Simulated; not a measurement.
# C2HOSi: results and run times by method

C2HOSi has 5 atoms, and is taken here as neutral and with spin multiplicity 2. A run at the CCSD(T)/def2-TZVPP level (149 basis functions) needed 46 s, on 2 threads of an Intel Xeon 6975P-C (Granite Rapids). Every run below took under a minute.

Neighbour distances include: Si–O 1.74 Å, Si–C 1.89 to 2.08 Å, C–O 1.39 Å, C–C 1.36 Å. Single points, run with an electronic-structure code. Settings: def2-TZVPP (149 functions); unrestricted. Each run used 2 threads of an Intel Xeon 6975P-C (Granite Rapids).

| Method | Energy (hartree) | Correlation energy (hartree) | Wall time | Notes |
| --- | --- | --- | --- | --- |
| PBE-D4 | −441.14469 | – | 3.0 s |  |
| r²SCAN-D4 | −441.35132 | – | 5.5 s |  |
| B3LYP-D4 | −441.48156 | – | 3.3 s |  |
| PBE0-D4 | −441.16501 | – | 4.4 s |  |
| ωB97M-V | −441.39720 | – | 10 s |  |
| CCSD(T) | −440.71032 | −0.65921 | 46 s | 8 frozen orbitals |

No ratio to PBE-D4 is drawn for the higher levels, because of different settings or searches for a lower state.

The CCSD(T) run was launched with `dft run in.yaml --threads 2 --pin off --events-out ev --progress --plain --max-ram 4352MiB`.

Each time is the wall time of a single run on a host shared with other jobs, which makes it rough. The program was a development build of December 2026, and later builds may differ in speed. Unless noted, its times include a search for a lower state from other starts. Results belong to these settings; their convergence is not shown here.
